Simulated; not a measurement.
C2F2Li at 4 levels of theory: results, times and hardware

C2F2Li has 5 atoms, and is taken here as neutral and with spin multiplicity 2. A run at the MP2/def2-TZVPP level (143 basis functions) needed 14 s, on 1 thread of an Intel Xeon at 2.5 GHz (Skylake/Cascade Lake). Every run below took under a minute.

Neighbour distances: C–F 1.34 to 1.47 Å, C–C 1.34 Å, Li–F 1.81 Å, Li–C 1.98 to 2.24 Å. Single points, run with an electronic-structure code. Settings: unrestricted. Hardware for each run: 1 thread of an Intel Xeon at 2.5 GHz (Skylake/Cascade Lake).

Method   Basis                       Energy (hartree)  Correlation energy (hartree)  Dipole (D)  Wall time  Notes
PBE0     def2-TZVPD (171 functions)  −283.11061        –                             5.74        22 s       also forces
MP2      def2-TZVPP (143 functions)  −282.86201        −0.80970                      –           14 s       4 frozen orbitals
CCSD(T)  def2-SVP (65 functions)     −282.35783        −0.64919                      –           32 s       4 frozen orbitals

No ratio to PBE0/def2-TZVPD is drawn for MP2/def2-TZVPP or CCSD(T)/def2-SVP, since the runs differ in settings. ⟨S²⟩ of the unrestricted determinant reaches 0.94, against 0.75 for a pure spin state.

Another geometry was used too. Neighbour distances: C–F 1.34 to 1.42 Å, C–C 1.30 Å, Li–F 1.82 Å, Li–C 2.00 to 2.25 Å. Single point, computed with an electronic-structure code. Settings: def2-SVP (65 functions); unrestricted; no search from other starts. r²SCAN-D4 took 13 s on 1 thread of an Intel Xeon at 2.5 GHz (Skylake/Cascade Lake). Result: energy −282.94176 hartree.

A busy host probably lengthened the run of r²SCAN-D4.

The MP2/def2-TZVPP run was launched with:
    dft run input.yaml --threads 1 --pin off --max-ram 2610MiB --events-out events.jsonl --progress --plain --runs-dir runs

Each time is the wall time of a single run on a host shared with other jobs, which makes it rough. The program was a development build of December 2026, and later builds may differ in speed. Unless noted, its times include a search for a lower state from other starts. The results hold for the settings shown, and need not be converged.
